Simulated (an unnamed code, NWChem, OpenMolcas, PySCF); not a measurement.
# Timings for C2H3Br: PBE, CCSD(T) and more

C2H3Br (SMILES C=CBr) has 6 atoms, and is taken here as neutral and with spin multiplicity 1. A run at the CCSD(T)/def2-TZVPP level (152 basis functions) finished in 15 s in the unnamed code, on 4 threads of an Arm Neoverse V2.

Neighbour distances: C–Br 1.88 Å, C–C 1.32 Å, C–H 1.08 Å. Single points, computed with the unnamed code. Each run used 4 threads of an Arm Neoverse V2.

| Method | Basis | Energy (hartree) | Correlation energy (hartree) | HOMO–LUMO gap (eV) | Dipole (D) | Wall time | Notes |
| --- | --- | --- | --- | --- | --- | --- | --- |
| LDA | def2-TZVPP (152 functions) | −2647.87523 | – | 4.88 | – | 0.50 s |  |
| BLYP-D4 | def2-TZVPP (152 functions) | −2652.17193 | – | 4.91 | – | 0.80 s |  |
| B97M-V | def2-TZVPP (152 functions) | −2651.71207 | – | 5.49 | – | 3.0 s |  |
| r²SCAN-D4 | def2-TZVPP (152 functions) | −2652.10879 | – | 5.39 | 1.45 | 1.9 s | also forces |
| CAM-B3LYP-D4 | def2-TZVPP (152 functions) | −2652.25505 | – | 9.52 | – | 1.3 s |  |
| HSE06-D4 | def2-TZVPP (152 functions) | −2651.77949 | – | 6.30 | – | 1.1 s |  |
| PBE0-D4 | def2-TZVPP (152 functions) | −2651.77991 | – | 7.08 | – | 1.1 s |  |
| B2PLYP | def2-TZVPP (152 functions) | −2651.71757 | – | – | – | 1.8 s | 11 frozen orbitals |
| MP2 | def2-QZVPP (293 functions) | −2650.89277 | −0.94062 | – | – | 6.0 s | 11 frozen orbitals |
| RPA@PBE | def2-TZVPP (152 functions) | −2650.81467 | −0.94969 | – | – | 1.6 s | 11 frozen orbitals |
| CCSD(T) | def2-TZVPP (152 functions) | −2650.54925 | −0.65003 | – | – | 15 s | 11 frozen orbitals |

With matching settings and hardware, B2PLYP/def2-TZVPP took about 0.60 times as long as B97M-V/def2-TZVPP, RPA@PBE/def2-TZVPP about 0.55 times and CCSD(T)/def2-TZVPP about 5.0 times. A ratio under one can come from fewer iterations or a quieter host. No ratio to B97M-V/def2-TZVPP is drawn for MP2/def2-QZVPP, since the runs differ in settings.

Another geometry was used too. Neighbour distances: C–Br 1.88 Å, C–C 1.33 Å, C–H 1.09 Å. Single points, computed with PySCF 2.14.0 (with in-house routines). Settings: def2-TZVP (128 functions); density fitting.

| Method | Energy (hartree) | HOMO–LUMO gap (eV) | Dipole (D) | Hardware |
| --- | --- | --- | --- | --- |
| PBE-D3(BJ) | −2651.68286 | 4.89 | 1.31 | 1 thread, Intel Xeon 6975P-C (Granite Rapids) |
| M06-L | −2652.06544 | 5.31 | 1.28 | 1 thread, Arm Neoverse V1 |
| HF | −2649.89699 | 13.27 | 1.69 | 1 thread, Intel Xeon 6975P-C (Granite Rapids) |
| PBE0-D3(BJ) | −2651.77893 | 7.02 | 1.43 | 1 thread, Intel Xeon 6975P-C (Granite Rapids) |

No ratio to PBE-D3(BJ) is drawn for M06-L or PBE0-D3(BJ), because of different hardware or settings or a very short run.

Neighbour distances: C–Br 1.88 Å, C–C 1.32 Å, C–H 1.08 Å. Single points, computed with OpenMolcas 26.06. Settings: aug-cc-pVDZ (109 functions). Each run used 1 thread of an Arm Neoverse V2.

| Method | Energy (hartree) | Correlation energy (hartree) | HOMO–LUMO gap (eV) | Dipole (D) | Notes |
| --- | --- | --- | --- | --- | --- |
| PBE | −2651.63159 | – | 4.90 | 1.37 | also forces |
| r²SCAN | −2652.05921 | – | 5.37 | 1.47 | also forces |
| HF | −2649.84925 | – | 10.93 | 1.75 | also forces |
| PBE0 | −2651.72970 | – | 7.00 | 1.49 | also forces |
| B2PLYP | −2651.61220 | – | – | – | 11 frozen orbitals |
| MP2 | −2650.26927 | −0.42003 | – | – | 11 frozen orbitals |
| CCSD(T) | −2650.31657 | −0.46733 | – | – | 11 frozen orbitals; Cholesky decomposition |

The geometry is the same as just above. Single points, computed with NWChem 7.3.0. Settings: aug-cc-pVDZ (109 functions).

| Method | Energy (hartree) | Correlation energy (hartree) | HOMO–LUMO gap (eV) | Dipole (D) | Hardware | Notes |
| --- | --- | --- | --- | --- | --- | --- |
| PBE | −2651.63159 | – | 4.90 | 1.37 | 1 thread, Intel Xeon Platinum 8488C (Sapphire Rapids) | also forces |
| r²SCAN | −2652.05912 | – | 5.37 | 1.47 | 1 thread, Intel Xeon Platinum 8259CL (Cascade Lake) | also forces |
| HF | −2649.84925 | – | 10.93 | 1.75 | 1 thread, Intel Xeon Platinum 8223CL (Skylake/Cascade Lake) | also forces |
| PBE0 | −2651.72970 | – | 7.00 | 1.49 | 1 thread, Intel Xeon Platinum 8259CL (Cascade Lake) | also forces |
| MP2 | −2650.26927 | −0.42003 | – | – | 1 thread, Intel Xeon Platinum 8259CL (Cascade Lake) | 11 frozen orbitals; also forces |
| CCSD(T) | −2650.31657 | −0.46733 | – | – | 1 thread, Intel Xeon Platinum 8488C (Sapphire Rapids) | 11 frozen orbitals |

MP2 gives 90 % of the correlation energy of CCSD(T).

The CCSD(T)/def2-TZVPP run was launched with `dft run in.yaml --threads 4 --pin off --events-out ev --progress --plain --max-ram 10444MiB`.

Each time is the wall time of a single run on a host shared with other jobs, which makes it rough. The times of the unnamed code are those of a development build of December 2026. Unless noted, its times include a search for a lower state from other starts. Results belong to these settings; their convergence is not shown here.
